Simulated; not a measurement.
What HF and r²SCAN cost for C3H9NSSi2

C3H9NSSi2 (SMILES C#C[SiH](NC)S[SiH3]) has 16 atoms, and is taken here as neutral and with spin multiplicity 1. A run at the r²SCAN-D4/def2-SVP level (155 basis functions) finished in 2.3 s, on 4 threads of an Arm Neoverse V2. Every run below took under ten seconds.

Neighbour distances include: Si–S 2.13 to 2.16 Å, Si–N 1.70 Å, Si–C 1.85 Å, C–N 1.44 Å. Single points, computed with an electronic-structure code. Each one ran with 4 threads of an Arm Neoverse V2.

Method     Basis                     Energy (hartree)  Wall time  Notes
r²SCAN-D4  def2-SVP (155 functions)  −1151.04612       2.3 s      no search from other starts
HF         STO-3G (56 functions)     −1135.57108       0.20 s

No cost ratio is given, since the runs differ in settings.

The r²SCAN-D4/def2-SVP run was launched with:
    dft run input.yaml --threads 4 --pin off --max-ram 7830MiB --events-out events.jsonl --progress --plain --runs-dir runs

Each time is the wall time of a single run on a shared host, where other jobs can slow it. The program was a development build of December 2026, and later builds may differ in speed. Unless noted, its times include a search for a lower state from other starts. Results belong to these settings; their convergence is not shown here.
